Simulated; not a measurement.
# What HF and r²SCAN cost for C2H6FInSi

C2H6FInSi has 11 atoms, and is taken here as neutral and with spin multiplicity 1. A run at the r²SCAN-D4/def2-SVP level (116 basis functions) needed 2.8 s, on 2 threads of an Arm Neoverse V1. Every run below took under ten seconds.

Neighbour distances include: In–F 2.05 Å, Si–C 1.89 Å, C–C 1.33 Å, Si–H 1.46 to 1.48 Å. No bond of normal length joins C2H6Si and InF, which come within 2.84 Å. Single points, computed with an electronic-structure code. Each one ran with 2 threads of an Arm Neoverse V1.

| Method | Basis | Energy (hartree) | Wall time | Notes |
| --- | --- | --- | --- | --- |
| r²SCAN-D4 | def2-SVP (116 functions) | −659.02753 | 2.8 s | no search from other starts; core potential |
| HF | STO-3G (57 functions) | −6144.72745 | 0.58 s |  |

No cost ratio is given, since the runs differ in settings.

The r²SCAN-D4/def2-SVP run was launched with `dft run input.yaml --threads 2 --pin off --max-ram 4350MiB --events-out events.jsonl --progress --plain --runs-dir runs`.

Times are wall-clock times, each measured once on a shared host, where other jobs can slow it. The program was a development build of December 2026, and later builds may differ in speed. Unless noted, its times include a search for a lower state from other starts. The results hold for the settings shown, and need not be converged.
